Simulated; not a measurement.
# CH6AsGaO at 4 levels of theory: results, times and hardware

CH6AsGaO has 10 atoms, and is taken here as neutral and with spin multiplicity 1. A run at the CCSD(T)/def2-SVP level (122 basis functions) finished in 37 s, on 2 threads of an Intel Xeon at 2.5 GHz (Skylake/Cascade Lake). Every run below took under a minute.

Neighbour distances include: C–As 1.99 Å, Ga–O 1.80 Å, Ga–C 1.98 Å, As–H 1.53 Å. Single points, computed with an electronic-structure code. Each run used 2 threads of an Intel Xeon at 2.5 GHz (Skylake/Cascade Lake).

| Method | Basis | Energy (hartree) | Correlation energy (hartree) | HOMO–LUMO gap (eV) | Dipole (D) | Wall time | Notes |
| --- | --- | --- | --- | --- | --- | --- | --- |
| PBE0 | def2-TZVPD (239 functions) | −4277.07631 | – | 6.46 | 2.14 | 22 s | also forces |
| MP2 | def2-TZVPP (242 functions) | −4274.66360 | −0.92832 | – | – | 17 s | 20 frozen orbitals |
| CCSD(T) | def2-SVP (122 functions) | −4273.90102 | −0.83624 | – | – | 37 s | 20 frozen orbitals |

No ratio to PBE0/def2-TZVPD is drawn for MP2/def2-TZVPP or CCSD(T)/def2-SVP, since the runs differ in settings.

Another geometry was used too. Neighbour distances include: C–As 1.98 Å, Ga–O 1.70 Å, Ga–C 2.04 Å, As–H 1.51 to 1.52 Å. Single point, run with an electronic-structure code. Settings: def2-SVP (122 functions); no search from other starts. r²SCAN-D4 took 3.9 s on 2 threads of an Intel Xeon at 2.5 GHz (Skylake/Cascade Lake). Result: energy −4276.98249 hartree.

The CCSD(T)/def2-SVP run was launched with `dft run input.yaml --threads 2 --pin off --max-ram 4350MiB --events-out events.jsonl --progress --plain --runs-dir runs`.

Each time is the wall time of a single run on a host shared with other jobs, which makes it rough. The program was a development build of December 2026, and later builds may differ in speed. Unless noted, its times include a search for a lower state from other starts. Results belong to these settings; their convergence is not shown here.
